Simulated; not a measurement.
# The cost of calculations on MgCu6OF11

The system is a periodic cell of composition MgCu6OF11. A run at the r²SCAN level (19 atoms, 7×6×4 k mesh) took 11 min, on 2 threads of an Intel Xeon at 2.5 GHz (Skylake/Cascade Lake).

Cell: 19 atoms, space group P1, edges of 5.023, 5.619 and 8.155 Å, angles of 93.5°, 91.1° and 90.6°, 12.09 Å³ per atom. Single points with forces, stress, populations and field gradients, run with an electronic-structure code. Settings: no spin polarisation. Hardware for each run: 2 threads of an Intel Xeon at 2.5 GHz (Skylake/Cascade Lake).
- PBE (plane waves to 420 eV with PAW; 6×6×4 mesh): 4.9 min; no gap, pressure 0.5 GPa, largest force 0.232 eV/Å
- r²SCAN (plane waves to 500 eV with PAW; 7×6×4 mesh; also fields on a grid): 11 min; no gap, pressure −4.9 GPa, largest force 0.326 eV/Å

No ratio is drawn from the two times, since the runs differ in settings.

The r²SCAN run was launched with `dft run input.yaml --threads 2 --pin off --max-ram 5120MiB --backend cpu --events-out ev --progress --plain --runs-dir out`.

Each time is the wall time of a single run on a host shared with other jobs, which makes it rough. The times of the program are those of a development build of December 2026. Results belong to these settings; their convergence is not shown here.
